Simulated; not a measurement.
# Se2Cl2 at 10 levels of theory: results, times and hardware

Se2Cl2 (SMILES Cl[Se][Se]Cl) has 4 atoms, and is taken here as neutral and with spin multiplicity 1. A run at the CCSD(T)/def2-QZVPP level (318 basis functions) took 8.5 s, on one NVIDIA H100 GPU and 2 threads of an AMD EPYC 7R13 (Zen 3). Every run below took under ten seconds.

Neighbour distances: Se–Se 2.23 Å, Se–Cl 2.19 Å. Single points, computed with an electronic-structure code.

| Method | Basis | Energy (hartree) | Correlation energy (hartree) | HOMO–LUMO gap (eV) | Dipole (D) | Wall time | Hardware | Notes |
| --- | --- | --- | --- | --- | --- | --- | --- | --- |
| BLYP-D4 | def2-TZVPP (180 functions) | −5723.66603 | – | 2.85 | – | 1.8 s | 2 threads, AMD EPYC 7R13 (Zen 3) |  |
| revPBE-D4 | def2-TZVPP (180 functions) | −5723.02945 | – | 2.94 | – | 1.8 s | 2 threads, AMD EPYC 7R13 (Zen 3) |  |
| B97M-V | def2-TZVPP (180 functions) | −5722.45216 | – | 3.46 | – | 6.5 s | 2 threads, AMD EPYC 7R13 (Zen 3) |  |
| r²SCAN-D4 | def2-TZVPP (180 functions) | −5723.49185 | – | 3.24 | 1.50 | 4.4 s | 2 threads, AMD EPYC 7R13 (Zen 3) | also forces |
| HSE06-D4 | def2-TZVPP (180 functions) | −5722.69975 | – | 4.11 | – | 3.8 s | 2 threads, AMD EPYC 7R13 (Zen 3) |  |
| PBE0-D4 | def2-TZVPP (180 functions) | −5722.70816 | – | 4.88 | – | 3.6 s | 2 threads, AMD EPYC 7R13 (Zen 3) |  |
| r²SCAN0-D4 | def2-TZVPP (180 functions) | −5723.46180 | – | 5.09 | – | 6.5 s | 2 threads, AMD EPYC 7R13 (Zen 3) |  |
| B2PLYP | def2-TZVPP (180 functions) | −5722.55172 | – | – | – | 5.5 s | 2 threads, AMD EPYC 7R13 (Zen 3) | 28 frozen orbitals |
| RPA@PBE | def2-TZVPP (180 functions) | −5720.06975 | −1.41714 | – | – | 3.7 s | 2 threads, AMD EPYC 7R13 (Zen 3) | 28 frozen orbitals |
| CCSD(T) | def2-TZVPP (180 functions) | −5719.71521 | −0.98748 | – | – | 3.3 s | 1 × NVIDIA H100 + 2 threads, AMD EPYC 7R13 (Zen 3) | 28 frozen orbitals |
| CCSD(T) | def2-QZVPP (318 functions) | −5720.44975 | −1.59919 | – | – | 8.5 s | 1 × NVIDIA H100 + 2 threads, AMD EPYC 7R13 (Zen 3) | 28 frozen orbitals |

At the same numerical settings on the same kind of machine, PBE0-D4/def2-TZVPP took about 2.0 times as long as BLYP-D4/def2-TZVPP, B2PLYP/def2-TZVPP about 3.0 times and RPA@PBE/def2-TZVPP about 2.0 times. No ratio to BLYP-D4/def2-TZVPP is drawn for r²SCAN-D4/def2-TZVPP, CCSD(T)/def2-TZVPP or CCSD(T)/def2-QZVPP, since the runs differ in hardware or settings.

The CCSD(T)/def2-QZVPP run was launched with `dft run in.yaml --threads 2 --pin off --events-out ev --progress --plain --max-ram 22528MiB --backend cuda --devices 0, --max-vram 18GiB`.

Times are wall-clock times, each measured once on a shared host, where other jobs can slow it. Other jobs may have used the GPU too. The times of the program are those of a development build of December 2026. Unless noted, its times include a search for a lower state from other starts. The results hold for the settings shown, and need not be converged.
